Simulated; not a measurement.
How long does r²SCAN take for C2H5F2Si?

C2H5F2Si has 10 atoms, and is taken here with a charge of +1 and with spin multiplicity 1. A run at the r²SCAN-D4/def2-SVP level (99 basis functions) took 1.9 s, on 2 threads of an Arm Neoverse V1. Every run below took under ten seconds.

Neighbour distances include: Si–F 1.58 Å, Si–C 1.85 Å, C–C 1.34 Å, Si–H 1.44 Å. No bond of normal length joins C2H4FSi and HF, which come within 2.35 Å. Single points, computed with an electronic-structure code. Hardware for each run: 2 threads of an Arm Neoverse V1.

Method     Basis                    Energy (hartree)  Wall time  Notes
r²SCAN-D4  def2-SVP (99 functions)  −567.66295        1.9 s      no search from other starts
HF         STO-3G (34 functions)    −559.15177        0.17 s

No cost ratio is given, since the runs differ in settings.

The r²SCAN-D4/def2-SVP run was launched with:
    dft run input.yaml --threads 2 --pin off --max-ram 4350MiB --events-out events.jsonl --progress --plain --runs-dir runs

Times are wall-clock times, each measured once on a shared host, where other jobs can slow it. The times of the program are those of a development build of December 2026. Unless noted, its times include a search for a lower state from other starts. Results belong to these settings; their convergence is not shown here.
